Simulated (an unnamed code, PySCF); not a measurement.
Timings for C4H7ClO: KT3 and more

C4H7ClO (SMILES CCCC(=O)Cl) has 13 atoms, and is taken here as neutral and with spin multiplicity 1.

Neighbour distances: C–Cl 1.80 Å, C–O 1.18 Å, C–C 1.50 to 1.52 Å, C–H 1.09 to 1.10 Å. NMR calculations, computed with PySCF 2.14.0 (with in-house routines). Settings: pcSseg-2 (321 functions); density fitting. Each one ran with 1 thread of an AMD EPYC 9R14 (Zen 4).

Method   Mean C shielding (ppm)  Mean H shielding (ppm)  HOMO–LUMO gap (eV)  Wall time  Notes
KT3      114.8                   29.89                   5.14                50 s
B97-2    115.5                   29.95                   7.21                31 s
PBE0     115.6                   29.84                   7.55                35 s       also field gradients
ωB97X-D  115.7                   29.98                   11.29               43 s

With matching settings and hardware, ωB97X-D took about 0.86 times as long as KT3. A ratio under one can come from fewer iterations or a quieter host. No ratio to KT3 is drawn for PBE0, since the runs differ in settings.

Another geometry was used too. Neighbour distances: C–Cl 1.82 Å, C–O 1.18 Å, C–C 1.51 to 1.53 Å, C–H 1.10 Å. Single points, computed with the unnamed code. Each run used 2 threads of an Intel Xeon at 2.7 GHz.

Method   Basis                       Energy (hartree)  Correlation energy (hartree)  Notes
MP2      def2-TZVPP (295 functions)  −691.12132        −1.10000                      10 frozen orbitals
CCSD(T)  def2-SVP (123 functions)    −690.56263        −0.96238                      10 frozen orbitals

Another geometry was used too. Neighbour distances: C–Cl 1.78 Å, C–O 1.18 Å, C–C 1.49 to 1.53 Å, C–H 1.09 Å. Single point, run with the unnamed code. Settings: def2-SVP (123 functions); no search from other starts. r²SCAN-D4 result: energy −691.59972 hartree.

The MP2/def2-TZVPP run was launched with:
    dft run input.yaml --threads 2 --pin off --max-ram 4350MiB --events-out events.jsonl --progress --plain --runs-dir runs

Times are wall-clock times, each measured once on a host shared with other jobs, which makes it rough. The results hold for the settings shown, and need not be converged.
